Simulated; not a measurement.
# The cost of calculations on CBClF4O

CBClF4O has 8 atoms, and is taken here with a charge of +1 and with spin multiplicity 2. A run at the CCSD(T)/def2-TZVPP level (259 basis functions) finished in 25 s, on one NVIDIA H100 GPU and 2 threads of an AMD EPYC 7R13 (Zen 3). Every run below took under five minutes.

Neighbour distances include: B–Cl 1.74 Å, C–F 1.32 to 1.33 Å, B–F 1.31 Å, C–O 1.36 Å. Single points, run with an electronic-structure code. Settings: unrestricted.

| Method | Basis | Energy (hartree) | Correlation energy (hartree) | Wall time | Hardware | Notes |
| --- | --- | --- | --- | --- | --- | --- |
| PBE-D4 | def2-TZVPP (259 functions) | −997.01293 | – | 72 s | 2 threads, AMD EPYC 7R13 (Zen 3) |  |
| r²SCAN-D4 | def2-TZVPP (259 functions) | −997.46054 | – | 2.5 min | 2 threads, AMD EPYC 7R13 (Zen 3) |  |
| B3LYP-D4 | def2-TZVPP (259 functions) | −997.72863 | – | 78 s | 2 threads, AMD EPYC 7R13 (Zen 3) |  |
| PBE0-D4 | def2-TZVPP (259 functions) | −997.02859 | – | 1.7 min | 2 threads, AMD EPYC 7R13 (Zen 3) |  |
| ωB97M-V | def2-TZVPP (259 functions) | −997.55983 | – | 89 s | 2 threads, AMD EPYC 7R13 (Zen 3) |  |
| B2PLYP | def2-TZVPP (259 functions) | −997.26662 | – | 60 s | 2 threads, AMD EPYC 7R13 (Zen 3) | 12 frozen orbitals |
| MP2 | def2-QZVPP (469 functions) | −996.45436 | −1.75272 | 12 s | 1 × NVIDIA H100 + 2 threads, AMD EPYC 7R13 (Zen 3) | 12 frozen orbitals |
| CCSD(T) | def2-TZVPP (259 functions) | −996.35143 | −1.68628 | 25 s | 1 × NVIDIA H100 + 2 threads, AMD EPYC 7R13 (Zen 3) | 12 frozen orbitals |

No ratio to PBE-D4/def2-TZVPP is drawn for the higher levels, because of different hardware or settings or searches for a lower state.

The CCSD(T)/def2-TZVPP run was launched with `dft run in.yaml --threads 2 --pin off --events-out ev --progress --plain --max-ram 20480MiB --backend cuda --devices 0, --max-vram 18GiB`.

Times are wall-clock times, each measured once on a host shared with other jobs, which makes it rough. Other jobs may have used the GPU too. The program was a development build of December 2026, and later builds may differ in speed. Unless noted, its times include a search for a lower state from other starts. Results belong to these settings; their convergence is not shown here.
